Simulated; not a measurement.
# C3H8ClNSi at 8 levels of theory: results, times and hardware

C3H8ClNSi (SMILES C=CCN[SiH2]Cl) has 14 atoms, and is taken here as neutral and with spin multiplicity 1. A run at the CCSD(T)/def2-TZVPP level (320 basis functions) finished in 20 s, on one NVIDIA H100 GPU and 2 threads of an AMD EPYC 7R13 (Zen 3).

Neighbour distances include: Si–Cl 2.07 Å, Si–N 1.70 Å, C–N 1.44 Å, C–C 1.32 to 1.50 Å. Single points, computed with an electronic-structure code. Hardware for each run: one NVIDIA H100 GPU and 2 threads of an AMD EPYC 7R13 (Zen 3).

| Method | Basis | Energy (hartree) | Correlation energy (hartree) | HOMO–LUMO gap (eV) | Dipole (D) | Wall time | Notes |
| --- | --- | --- | --- | --- | --- | --- | --- |
| PBE-D4 | def2-TZVPP (320 functions) | −923.15604 | – | 5.18 | 1.87 | 23 s | also forces |
| r²SCAN-D4 | def2-TZVPP (320 functions) | −923.55906 | – | 5.69 | 1.90 | 21 s | also forces |
| B3LYP-D4 | def2-TZVPP (320 functions) | −923.78135 | – | 7.05 | 1.89 | 16 s | also forces |
| PBE0-D4 | def2-TZVPP (320 functions) | −923.24364 | – | 7.52 | – | 17 s |  |
| ωB97X-V | def2-TZVPP (320 functions) | −923.55442 | – | 12.10 | – | 18 s |  |
| B2PLYP | def2-TZVPP (320 functions) | −923.31349 | – | – | – | 19 s | 14 frozen orbitals |
| MP2 | def2-QZVPP (608 functions) | −922.41378 | −1.09213 | – | – | 20 s | 14 frozen orbitals |
| CCSD(T) | def2-TZVPP (320 functions) | −922.41611 | −1.12458 | – | – | 20 s | 14 frozen orbitals |

No ratio to PBE-D4/def2-TZVPP is drawn for the higher levels, because of different settings or a GPU on a shared host. A busy host probably lengthened these runs.

The CCSD(T)/def2-TZVPP run was launched with `dft run in.yaml --threads 2 --pin off --events-out ev --progress --plain --max-ram 32768MiB --backend cuda --devices 0, --max-vram 18GiB`.

Each time is the wall time of a single run on a shared host, where other jobs can slow it. Other jobs may have used the GPU too. The times of the program are those of a development build of December 2026. Unless noted, its times include a search for a lower state from other starts. The results hold for the settings shown, and need not be converged.
